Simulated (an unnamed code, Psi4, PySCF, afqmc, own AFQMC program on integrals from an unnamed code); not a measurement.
# BN at 19 levels of theory: results, times and hardware

BN has 2 atoms, and is taken here as neutral and with spin multiplicity 3, which need not be its ground state. A run at the CCSDT(Q)/cc-pVTZ level (60 basis functions) finished in 51 s in the unnamed code, on 1 thread of an AMD EPYC 7B13 (Zen 3).

Neighbour distances: B–N 1.32 Å. Single points, computed with the unnamed code.

| Method | Basis | Energy (hartree) | Correlation energy (hartree) | Wall time | Hardware | Notes |
| --- | --- | --- | --- | --- | --- | --- |
| PBE | cc-pVTZ (60 functions) | −79.33407 | – | 1.4 s | 1 thread, AMD EPYC 7B13 (Zen 3) | unrestricted |
| r²SCAN | cc-pVTZ (60 functions) | −79.39531 | – | 1.7 s | 1 thread, AMD EPYC 7B13 (Zen 3) | unrestricted |
| HF | cc-pVTZ (60 functions) | −79.01527 | – | 0.69 s | 1 thread, AMD EPYC 7B13 (Zen 3) | unrestricted |
| B3LYP | cc-pVTZ (60 functions) | −79.44238 | – | 0.63 s | 1 thread, AMD EPYC 7B13 (Zen 3) | unrestricted |
| PBE0 | cc-pVTZ (60 functions) | −79.33619 | – | 0.84 s | 1 thread, AMD EPYC 7B13 (Zen 3) | unrestricted |
| ωB97M-V | cc-pVTZ (60 functions) | −79.41081 | – | 2.2 s | 1 thread, AMD EPYC 7B13 (Zen 3) | unrestricted |
| B2PLYP | cc-pVTZ (60 functions) | −79.37430 | – | 0.84 s | 1 thread, AMD EPYC 7B13 (Zen 3) | 2 frozen orbitals; unrestricted |
| MP2 | 6-31G (18 functions) | −79.07702 | −0.12226 | 0.24 s | 1 thread, Arm Neoverse V1 | 2 frozen orbitals; unrestricted; density fitting; also forces |
| RPA@PBE | cc-pVTZ (60 functions) | −79.39541 | −0.40105 | 2.0 s | 1 thread, AMD EPYC 7B13 (Zen 3) | 2 frozen orbitals; unrestricted |
| SC-NEVPT2(4,4) | def2-SVP (28 functions) | −79.10434 | – | 0.57 s | 1 thread, AMD EPYC 7B13 (Zen 3) | frozen core; restricted open-shell; also forces |
| CCSD(T) | cc-pVTZ (60 functions) | −79.26659 | −0.25132 | 4.5 s | 1 thread, AMD EPYC 7B13 (Zen 3) | 2 frozen orbitals; unrestricted |
| CCSD(T) | def2-QZVPP (114 functions) | −79.28664 | −0.26502 | 9.5 s | 4 threads, Arm Neoverse N1 | 2 frozen orbitals; unrestricted |
| CCSDT | cc-pVDZ (28 functions) | −79.24012 | −0.21301 | 2.9 s | 1 thread, Arm Neoverse V1 | 2 frozen orbitals; restricted open-shell; scalar-relativistic |
| CCSDT(Q) | cc-pVTZ (60 functions) | −79.26919 | −0.25392 | 51 s | 1 thread, AMD EPYC 7B13 (Zen 3) | 2 frozen orbitals; unrestricted |
| CCSDTQ | cc-pVDZ (28 functions) | −79.20676 | −0.20974 | 30 s | 1 × NVIDIA H100 + 1 thread, AMD EPYC 7R13 (Zen 3) | 2 frozen orbitals; unrestricted |
| full CI | cc-pVDZ (28 functions) | −79.20676 | – | 26 s | 1 × NVIDIA H100 + 1 thread, AMD EPYC 7R13 (Zen 3) | 2 frozen orbitals; restricted open-shell |

No ratio to PBE/cc-pVTZ is drawn for the higher levels, because of different hardware or settings or searches for a lower state. CCSDT(Q)/cc-pVTZ lies 2.60 millihartree below CCSD(T)/cc-pVTZ. The T1 diagnostic reaches 0.049, so coupled cluster is less dependable here than usual.

The geometry is the same as above. Single point, run with afqmc (an in-house AFQMC program). Settings: cc-pVDZ (28 functions); unrestricted; 8 correlated electrons; integrals made beforehand; AFQMC/HF (phaseless, with the HF trial state; statistical error 0.81 millihartree) on one NVIDIA H100 GPU and 2 threads of an AMD EPYC 7R13 (Zen 3). Result: energy −79.20267 hartree.

Neighbour distances: B–N 1.32 Å. Single points, computed with Psi4 1.11. Settings: cc-pVTZ (60 functions); unrestricted. Each one ran with 1 thread of an Intel Xeon at 2.5 GHz (Skylake/Cascade Lake).

| Method | Energy (hartree) | Correlation energy (hartree) | Dipole (D) | Notes |
| --- | --- | --- | --- | --- |
| PBE | −79.33407 | – | 1.76 | also forces |
| r²SCAN | −79.39531 | – | 2.04 | also forces |
| HF | −79.01527 | – | 2.70 |  |
| B3LYP | −79.44238 | – | 2.01 | also forces |
| DSD-PBEP86 | −79.28946 | – | – | 2 frozen orbitals; density fitting for correlation |
| MP2 | −79.23475 | −0.21948 | – | 2 frozen orbitals |
| MP3 | −79.24692 | −0.23165 | – | 2 frozen orbitals |
| CCSD(T) | −79.26659 | −0.25132 | – | 2 frozen orbitals |

MP2 gives 87 % of the correlation energy of CCSD(T). The T1 diagnostic reaches 0.060, so coupled cluster is less dependable here than usual.

Another geometry was used too. Neighbour distances: B–N 1.27 Å. Single points, run with PySCF 2.14.0. Settings: STO-3G (10 functions); unrestricted.

| Method | Energy (hartree) | Correlation energy (hartree) | Dipole (D) | Hardware | Notes |
| --- | --- | --- | --- | --- | --- |
| PBE | −78.24932 | – | 1.42 | 1 thread, Intel Xeon Platinum 8375C (Ice Lake) |  |
| r²SCAN | −78.31944 | – | 1.64 | 1 thread, Intel Xeon Platinum 8375C (Ice Lake) |  |
| HF | −77.94182 | – | 2.06 | 1 thread, Arm Neoverse V1 |  |
| PBE0 | −78.26096 | – | 1.65 | 1 thread, Intel Xeon Platinum 8375C (Ice Lake) |  |
| B2PLYP | −78.24602 | – | – | 1 thread, Intel Xeon Platinum 8375C (Ice Lake) | 2 frozen orbitals |
| MP2 | −78.01574 | −0.07391 | – | 1 thread, Intel Xeon Platinum 8375C (Ice Lake) | 2 frozen orbitals |
| CISD | −78.03646 | −0.09464 | – | 1 thread, Intel Xeon Platinum 8375C (Ice Lake) | 2 frozen orbitals |
| CCSD(T) | −78.04262 | −0.10079 | – | 1 thread, Intel Xeon Platinum 8375C (Ice Lake) | 2 frozen orbitals |
| CCSDT | −78.04467 | −0.10285 | – | 1 thread, Intel Xeon Platinum 8375C (Ice Lake) | 2 frozen orbitals |

No ratio to PBE is drawn for the higher levels, because of a very short run. CCSDT lies 2.05 millihartree below CCSD(T). The T1 diagnostic reaches 0.050, so coupled cluster is less dependable here than usual.

The CCSDT(Q)/cc-pVTZ run was launched with `dft run in.yaml --threads 1 --pin off --events-out ev --progress --plain --max-ram 2393MiB`.

Each time is the wall time of a single run on a host shared with other jobs, which makes it rough. Other jobs may have used the GPU too. The times of the unnamed code are those of a development build of December 2026. Unless noted, its times include a search for a lower state from other starts. The results hold for the settings shown, and need not be converged.
